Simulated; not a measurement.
# NbN3H5F: results and run times by method

NbN3H5F (SMILES [NH]=[Nb]([NH2])([NH2])[F]) has 10 atoms, and is taken here as neutral and with spin multiplicity 3, which need not be its ground state. A run at the CCSD(T)/def2-SVP level (112 basis functions) took 2.7 min, on 2 threads of an Arm Neoverse V1. Every run below took under five minutes.

Neighbour distances: Nb–F 1.90 Å, Nb–N 1.96 to 2.01 Å, N–H 1.02 to 1.03 Å. Single points, run with an electronic-structure code. Settings: unrestricted; core potential. Each one ran with 2 threads of an Arm Neoverse V1.

| Method | Basis | Energy (hartree) | Correlation energy (hartree) | Wall time | Notes |
| --- | --- | --- | --- | --- | --- |
| MP2 | def2-TZVPP (250 functions) | −323.56762 | −1.28302 | 34 s | 4 frozen orbitals |
| CCSD(T) | def2-SVP (112 functions) | −322.95388 | −1.01966 | 2.7 min | 4 frozen orbitals |

No cost ratio is given, since the runs differ in settings.

Another geometry was used too. Neighbour distances: Nb–F 1.90 Å, Nb–N 1.75 to 1.97 Å, N–H 1.01 Å. Single point, run with an electronic-structure code. Settings: cc-pVTZ-DK (267 functions); unrestricted. ωB97X-V took 1.8 min on 4 threads of an Arm Neoverse V1. Result: energy −4086.49892 hartree.

The CCSD(T)/def2-SVP run was launched with `dft run input.yaml --threads 2 --pin off --max-ram 5220MiB --events-out events.jsonl --progress --plain --runs-dir runs`.

Each time is the wall time of a single run on a shared host, where other jobs can slow it. The times of the program are those of a development build of December 2026. Unless noted, its times include a search for a lower state from other starts. The results hold for the settings shown, and need not be converged.
